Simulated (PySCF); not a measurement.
# C6H9FS: results and run times by method

C6H9FS (SMILES C=C(F)CC(=C)SC) has 17 atoms, and is taken here as neutral and with spin multiplicity 1. A TDDFT calculation at the PBE0/def2-SVPD level (242 basis functions) needed 61 s in PySCF, on 1 thread of an Intel Xeon at 2.7 GHz. Every run below took under five minutes.

Neighbour distances: C–S 1.77 to 1.81 Å, C–F 1.36 Å, C–C 1.32 to 1.51 Å, C–H 1.07 to 1.09 Å. TDDFT calculations with polarisability, computed with PySCF 2.14.0 (with in-house routines). Settings: def2-SVPD (242 functions); density fitting. Each run used 1 thread of an Intel Xeon at 2.7 GHz.
- CAM-B3LYP (6 singlets and 5 triplets): 87 s; lowest singlet excitation 5.51 eV, HOMO–LUMO gap 8.34 eV
- PBE0 (6 singlets and 2 triplets): 61 s; lowest singlet excitation 5.20 eV, HOMO–LUMO gap 6.03 eV

No cost ratio is given, since the runs differ in settings.

Each time is the wall time of a single run on a host shared with other jobs, which makes it rough. The results hold for the settings shown, and need not be converged.
